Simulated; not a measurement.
# What PBE and CCSDT(Q) cost for AuS

AuS has 2 atoms, and is taken here as neutral and with spin multiplicity 4, which need not be its ground state. A run at the CCSDT(Q)/def2-SVP level (50 basis functions) needed 2.3 min, on 1 thread of an Arm Neoverse N1. Every run below took under five minutes.

Neighbour distances: Au–S 2.19 Å. Single points, run with an electronic-structure code. Settings: def2-SVP (50 functions); core potential. Each run used 1 thread of an Arm Neoverse N1.

| Method | Energy (hartree) | Correlation energy (hartree) | Dipole (D) | Wall time | Notes |
| --- | --- | --- | --- | --- | --- |
| PBE | −533.59005 | – | – | 5.5 s | unrestricted |
| r²SCAN | −533.75290 | – | 1.62 | 15 s | unrestricted; also forces |
| HF | −532.12798 | – | – | 2.0 s | unrestricted |
| B3LYP | −533.77813 | – | – | 3.5 s | unrestricted |
| HSE06 | −533.55933 | – | – | 4.0 s | unrestricted |
| PBE0 | −533.56662 | – | 1.83 | 4.2 s | unrestricted; also forces |
| B2PLYP | −533.32879 | – | – | 5.5 s | 9 frozen orbitals; unrestricted |
| MP2 | −532.59478 | −0.47523 | – | 4.6 s | no frozen orbitals; restricted open-shell |
| RPA@PBE | −532.64259 | −0.56185 | – | 12 s | 9 frozen orbitals; unrestricted |
| CCSD(T) | −532.51309 | −0.38511 | – | 26 s | 9 frozen orbitals; unrestricted; also forces |
| CCSDT(Q) | −532.51446 | −0.38648 | – | 2.3 min | 9 frozen orbitals; unrestricted |

No ratio to PBE is drawn for the higher levels, because of different settings or searches for a lower state. CCSDT(Q) lies 1.37 millihartree below CCSD(T).

The CCSDT(Q) run was launched with `dft run in.yaml --threads 1 --pin off --events-out ev --progress --plain --max-ram 2393MiB`.

Each time is the wall time of a single run on a shared host, where other jobs can slow it. The program was a development build of December 2026, and later builds may differ in speed. Unless noted, its times include a search for a lower state from other starts. The results hold for the settings shown, and need not be converged.
